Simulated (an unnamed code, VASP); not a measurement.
# The cost of calculations on InSe

The system is a crystal of composition InSe. A relaxation of cell and atoms at the r²SCAN level (4 atoms, 12×12×6 k mesh) finished in 15 min in the unnamed code, on 1 thread of an Arm Neoverse V2.

Starting cell: 4 atoms, space group P6_3mc, edges of 4.593, 4.593 and 7.356 Å, angles of 90°, 90° and 120°, 33.61 Å³ per atom. Relaxation of cell and atoms, computed with the unnamed code. Settings: plane waves to 500 eV with PAW; a 12×12×6 k mesh; no spin polarisation. r²SCAN took 15 min on 1 thread of an Arm Neoverse V2. Result: relaxed volume 31.50 Å³/atom, no gap.

Starting cell: 4 atoms, space group P6_3mc, edges of 4.442, 4.442 and 7.215 Å, angles of 90°, 90° and 120°, 30.82 Å³ per atom. Relaxation of cell and atoms, computed with VASP 6.6.1. Settings: plane waves to 500 eV with PAW (In_d, Se); a 6×6×4 k mesh; no spin polarisation; PBEsol. Result: relaxed volume 30.71 Å³/atom, no gap.

The r²SCAN run was launched with `dft run input.yaml --threads 1 --pin off --max-ram 3072MiB --backend cpu --events-out ev --progress --plain --runs-dir out`.

Each time is the wall time of a single run on a host shared with other jobs, which makes it rough. The unnamed code was a development build of December 2026, and later builds may differ in speed. Results belong to these settings; their convergence is not shown here.
